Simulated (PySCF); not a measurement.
# DyH2OCl3: results and run times by method

DyH2OCl3 has 7 atoms, and is taken here with a charge of −1 and with spin multiplicity 1. A run at the ωB97X level (109 basis functions) needed 9.2 s in PySCF, on 2 threads of an Arm Neoverse V1, building on an earlier run.

Neighbour distances: Dy–Cl 2.68 to 2.73 Å, Dy–O 2.58 Å, Dy–H 2.69 Å, O–H 0.98 Å. Single points with forces, computed with PySCF 2.14.0. Settings: Dy lcecp-0-SVP with ECP56, Cl def2-SVP, O def2-SVP, H def2-SVP (109 functions); density fitting; 10 f electrons in the core, outside the multiplicity; started from an earlier run. Each run used 2 threads of an Arm Neoverse V1.
- BLYP: 6.7 s; energy −1487.76605 hartree, HOMO–LUMO gap 4.38 eV
- ωB97X: 9.2 s; energy −1487.83829 hartree, HOMO–LUMO gap 10.36 eV

No ratio is drawn from the two times, because of a start from an earlier run.

The ωB97X run was launched with `OMP_NUM_THREADS=2 python run.py`.

Each time is the wall time of a single run on a host shared with other jobs, which makes it rough. The results hold for the settings shown, and need not be converged.
